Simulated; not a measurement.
What PBEsol and HSE06 cost for GeSi47F8

The system is a slab of composition GeSi47F8. A run at the HSE06 level (56 atoms, 2×2×1 k mesh) took 89 s, on one NVIDIA H100 GPU and 4 threads of an AMD EPYC 7R13 (Zen 3). Every run below took under five minutes.

Cell: 56 atoms, edges of 7.683, 7.683 and 30.440 Å, angles of 90°. Single point with forces, populations and analysis of states, run with an electronic-structure code. Settings: plane waves to 420 eV with PAW; a 2×2×1 k mesh; no spin polarisation. HSE06 took 89 s on one NVIDIA H100 GPU and 4 threads of an AMD EPYC 7R13 (Zen 3). Result: gap 1.37 eV, largest force 0.398 eV/Å.

Starting cell: 56 atoms, edges of 7.683, 7.683 and 30.440 Å, angles of 90°. Its atoms' positions may differ from those above. Relaxation of the atoms, run with an electronic-structure code. Further output: populations. Settings: plane waves to 420 eV with PAW; a 3×3×1 k mesh; no spin polarisation. PBEsol took 24 s on one NVIDIA H100 GPU and 4 threads of an AMD EPYC 7R13 (Zen 3). Result: gap 0.67 eV.

The HSE06 run was launched with:
    dft run in.yaml --threads 4 --pin off --max-ram 42750MiB --runs-dir r --events-out ev --progress --plain --backend cuda --devices 0, --max-vram 37GiB

Each time is the wall time of a single run on a host shared with other jobs, which makes it rough. Other jobs may have used the GPU too. The times of the program are those of a development build of December 2026. Gaps lie between the cell's highest filled and lowest empty level on the k mesh. The results hold for the settings shown, and need not be converged.
